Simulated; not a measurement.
# C2H7Sn at 3 levels of theory: results, times and hardware

C2H7Sn (SMILES C[CH2][SnH2+]) has 10 atoms, and is taken here with a charge of +1 and with spin multiplicity 1. A run at the CCSD(T)/def2-TZVP level (154 basis functions) finished in 35 s, on 2 threads of an Arm Neoverse V1.

Neighbour distances: Sn–C 2.19 Å, C–C 1.53 Å, Sn–H 1.73 Å, C–H 1.11 Å. Single points, run with an electronic-structure code. Settings: core potential. Each one ran with 2 threads of an Arm Neoverse V1.

| Method | Basis | Energy (hartree) | Correlation energy (hartree) | HOMO–LUMO gap (eV) | Wall time | Notes |
| --- | --- | --- | --- | --- | --- | --- |
| PBE0 | def2-TZVPD (193 functions) | −294.34433 | – | 5.01 | 5.1 s | also forces |
| CCSD(T) | def2-TZVP (154 functions) | −293.59935 | −0.69647 | – | 35 s | 6 frozen orbitals |

No cost ratio is given, since the runs differ in settings.

Another geometry was used too. Neighbour distances: Sn–C 2.28 Å, C–C 1.51 Å, Sn–H 1.77 to 1.79 Å, C–H 1.09 Å. Single point, computed with an electronic-structure code. Settings: def2-SVP (89 functions); no search from other starts; core potential. r²SCAN-D4 took 1.6 s on 2 threads of an Arm Neoverse V1. Result: energy −294.36242 hartree.

The CCSD(T)/def2-TZVP run was launched with `dft run input.yaml --threads 2 --pin off --max-ram 4350MiB --events-out events.jsonl --progress --plain --runs-dir runs`.

Each time is the wall time of a single run on a host shared with other jobs, which makes it rough. The times of the program are those of a development build of December 2026. Unless noted, its times include a search for a lower state from other starts. Results belong to these settings; their convergence is not shown here.
